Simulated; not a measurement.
Timings for ZrGeF4: PBE and r²SCAN

The system is a crystal of composition ZrGeF4. A run at the r²SCAN level (6 atoms, 10×10×4 k mesh) took 47 s, on 1 thread of an Arm Neoverse V2.

Cell: 6 atoms, space group P4/mmm, edges of 3.517, 3.517 and 10.268 Å, angles of 90°, 21.17 Å³ per atom. Single points with forces and stress, run with an electronic-structure code. Settings: a 10×10×4 k mesh; no spin polarisation. Each one ran with 1 thread of an Arm Neoverse V2.

Method  Basis        Gap (eV)  Pressure (GPa)  Largest force (eV/Å)  Wall time  Notes
PBE     PAW, 420 eV  none      0.0             0.001                 68 s       also bands on a path, DOS, Bader charges, populations and fields on a grid
r²SCAN  PAW, 500 eV  none      −2.1            0.255                 47 s

No cost ratio is given, since the runs differ in settings.

The r²SCAN run was launched with:
    dft run input.yaml --threads 1 --pin off --max-ram 2560MiB --backend cpu --events-out ev --progress --plain --runs-dir out

Each time is the wall time of a single run on a host shared with other jobs, which makes it rough. The program was a development build of December 2026, and later builds may differ in speed. The results hold for the settings shown, and need not be converged.
